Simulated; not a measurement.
# What PBEsol and HSE06 cost for K7ScTa8O24

The system is a supercell of composition K7ScTa8O24 with a charge of +1 per cell. A run at the HSE06 level (40 atoms, 1×1×1 shifted k mesh) needed 2.9 min, on 7 threads of an Arm Neoverse V2. Every run below took under five minutes.

Cell: 40 atoms, edges of 7.971 Å, angles of 90°, 12.66 Å³ per atom. Single point with forces, populations and analysis of states, run with an electronic-structure code. Settings: plane waves to 420 eV with PAW; a 1×1×1 shifted k mesh; spin-polarised; symmetry off. HSE06 took 2.9 min on 7 threads of an Arm Neoverse V2. Result: gap 0.97 eV, largest force 0.248 eV/Å, net moment 1.00 μB.

At one k point in this cell, the results of HSE06 may be off.

Starting cell: 40 atoms, edges of 7.971 Å, angles of 90°, 12.66 Å³ per atom. Its atoms' positions may differ from those above. Relaxation of the atoms, computed with an electronic-structure code. Further output: populations. Settings: plane waves to 420 eV with PAW; a 1×1×1 shifted k mesh; spin-polarised; symmetry off. PBEsol took 1.8 min on 7 threads of an Arm Neoverse V2. Result: gap 0.25 eV, net moment 1.00 μB.

The HSE06 run was launched with `dft run in.yaml --threads 7 --pin off --max-ram 13300MiB --runs-dir r --events-out ev --progress --plain`.

Each time is the wall time of a single run on a host shared with other jobs, which makes it rough. The times of the program are those of a development build of December 2026. With spin, its times can include a search for a lower state. Gaps lie between the cell's highest filled and lowest empty level on the k mesh. The 1×1×1 mesh is coarse, and a denser one would cost more. Results belong to these settings; their convergence is not shown here.
